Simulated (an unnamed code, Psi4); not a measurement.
# C2F2O: results and run times by method

C2F2O has 5 atoms, and is taken here with a charge of −1 and with spin multiplicity 2. A run at the CCSD(T)/def2-SVPD level (109 basis functions) finished in the unnamed code, on 2 threads of an Arm Neoverse V1.

Neighbour distances: C–F 1.34 Å, C–O 1.16 Å, C–C 1.31 Å. Single points, run with Psi4 1.11. Settings: def2-SVPD (109 functions); unrestricted. Each run used 1 thread of an Intel Xeon Platinum 8488C (Sapphire Rapids).

| Method | Energy (hartree) | Correlation energy (hartree) | Wall time | Notes |
| --- | --- | --- | --- | --- |
| SVWN5 | −348.34532 | – | 24 s | also forces |
| M06-L | −350.74327 | – | 75 s | also forces |
| HF | −349.11058 | – | 5.1 s |  |
| B3LYP | −350.79921 | – | 41 s | also forces |
| BHLYP | −350.63246 | – | 37 s | also forces |
| M06-2X | −350.66920 | – | 1.9 min | also forces |
| MP2 | −349.93543 | −0.82485 | 11 s | 5 frozen orbitals |

No ratio to SVWN5 is drawn for the higher levels, because of different settings or possibly different loads on the hosts. The highest filled level lies above zero in at least one run, where the extra charge is then held only by the finite basis.

Another geometry was used too. Neighbour distances: C–F 1.40 to 1.44 Å, C–O 1.26 Å, C–C 1.34 Å. Single points, computed with the unnamed code. Settings: unrestricted. Each run used 2 threads of an Arm Neoverse V1.

| Method | Basis | Energy (hartree) | Correlation energy (hartree) | Notes |
| --- | --- | --- | --- | --- |
| MP2 | def2-TZVPPD (194 functions) | −350.57373 | −1.03528 | 5 frozen orbitals |
| CCSD(T) | def2-SVPD (109 functions) | −350.01274 | −0.88157 | 5 frozen orbitals |

The CCSD(T)/def2-SVPD run was launched with `dft run input.yaml --threads 2 --pin off --max-ram 4350MiB --events-out events.jsonl --progress --plain --runs-dir runs`.

Times are wall-clock times, each measured once on a shared host, where other jobs can slow it. The results hold for the settings shown, and need not be converged.
